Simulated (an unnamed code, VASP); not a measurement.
# The cost of calculations on ScAs

The system is a slab of composition ScAs. A run at the HSE06 level (2 atoms, 6×6×1 k mesh) needed 77 s in the unnamed code, on 4 threads of an Arm Neoverse V1.

Cell: 2 atoms, edges of 4.417, 4.417 and 24.600 Å, angles of 90°, 90° and 120°. Single points with forces and stress, computed with the unnamed code. Settings: a 6×6×1 k mesh; no spin polarisation.

| Method | Basis | Gap (eV) | Wall time | Hardware | Notes |
| --- | --- | --- | --- | --- | --- |
| PBE | PAW, 420 eV | 1.83 | 2.5 s | 4 threads, Arm Neoverse V1 | also bands on a path |
| PBEsol | PAW, 420 eV | 1.80 | 1.8 s | 4 threads, Arm Neoverse V1 |  |
| r²SCAN | PAW, 500 eV | 2.14 | 7.2 s | 4 threads, Arm Neoverse V1 | also bands on a path |
| HF | PAW, 420 eV | 7.40 | 65 s | 1 × NVIDIA H100 + 2 threads, AMD EPYC 7R13 (Zen 3) | also bands on a path |
| HSE06 | PAW, 420 eV | 2.66 | 77 s | 4 threads, Arm Neoverse V1 |  |
| PBE0 | PAW, 420 eV | 3.38 | 37 s | 1 × NVIDIA H100 + 2 threads, AMD EPYC 7R13 (Zen 3) | also bands on a path and fields on a grid |

With matching settings and hardware, HSE06 took about 42 times as long as PBEsol. No ratio to PBEsol is drawn for r²SCAN or PBE0, since the runs differ in hardware or settings. From PBE to HSE06 the gap goes from 1.83 to 2.66 eV.

Another structure of this composition, at the start: 2 atoms, edges of 4.433, 4.433 and 24.600 Å, angles of 90°, 90° and 120°. Relaxations of the atoms and part of the cell, computed with the unnamed code. Settings: a 6×6×1 k mesh; no spin polarisation. Each run used one NVIDIA H100 GPU and 2 threads of an AMD EPYC 7R13 (Zen 3).

| Method | Basis | Gap (eV) | Wall time | Notes |
| --- | --- | --- | --- | --- |
| PBEsol | PAW, 420 eV | 1.81 | 15 s |  |
| r²SCAN | PAW, 500 eV | 2.14 | 8.6 s | also fields on a grid |

No ratio is drawn from the two times, since the runs differ in settings.

Cell: 2 atoms, edges of 4.417, 4.417 and 24.600 Å, angles of 90°, 90° and 120°. Single points with forces and stress, computed with VASP 6.6.1. Settings: a 6×6×1 k mesh; no spin polarisation.

| Method | Basis | Gap (eV) | Hardware | Notes |
| --- | --- | --- | --- | --- |
| PBE | PAW (As, Sc_sv), 400 eV | 1.82 | 1 MPI rank, Intel Xeon (Emerald Rapids) | also fields on a grid |
| r²SCAN | PAW (As, Sc_sv), 440 eV | 2.14 | 1 MPI rank, Intel Xeon |  |
| PBE0 | PAW (As, Sc_sv), 400 eV | 3.39 | 1 MPI rank, Intel Xeon |  |

From PBE to PBE0 the gap goes from 1.82 to 3.39 eV.

The starting cell is the same as just above. Relaxation of the atoms and part of the cell, computed with the unnamed code. Settings: plane waves to 420 eV with PAW; a 6×6×1 k mesh; no spin polarisation. HSE06 took 94 s on one NVIDIA H100 GPU and 2 threads of an AMD EPYC 7R13 (Zen 3). Result: gap 2.67 eV.

The HSE06 (single point) run was launched with `dft run input.yaml --threads 4 --pin off --max-ram 4608MiB --backend cpu --events-out ev --progress --plain --runs-dir out`.

Each time is the wall time of a single run on a host shared with other jobs, which makes it rough. Other jobs may have used the GPU too. The times of the unnamed code are those of a development build of December 2026. Gaps lie between the cell's highest filled and lowest empty level on the k mesh. The results hold for the settings shown, and need not be converged.
